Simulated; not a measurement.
# How long does r²SCAN take for CH4B2?

CH4B2 has 7 atoms, and is taken here as neutral and with spin multiplicity 1. A run at the r²SCAN-D4/def2-SVP level (62 basis functions) finished in 0.80 s, on 2 threads of an Arm Neoverse V2. Every run below took under ten seconds.

Neighbour distances: B–C 1.31 to 1.48 Å, B–H 1.17 Å. No bond of normal length joins CH2B2, H and H, which come within 0.78 Å. Single points, computed with an electronic-structure code. Each one ran with 2 threads of an Arm Neoverse V2.

| Method | Basis | Energy (hartree) | Wall time | Notes |
| --- | --- | --- | --- | --- |
| r²SCAN-D4 | def2-SVP (62 functions) | −89.78130 | 0.80 s | no search from other starts |
| HF | STO-3G (19 functions) | −88.10507 | 0.08 s |  |

No cost ratio is given, since the runs differ in settings.

The r²SCAN-D4/def2-SVP run was launched with `dft run input.yaml --threads 2 --pin off --max-ram 4350MiB --events-out events.jsonl --progress --plain --runs-dir runs`.

Times are wall-clock times, each measured once on a host shared with other jobs, which makes it rough. The times of the program are those of a development build of December 2026. Unless noted, its times include a search for a lower state from other starts. Results belong to these settings; their convergence is not shown here.
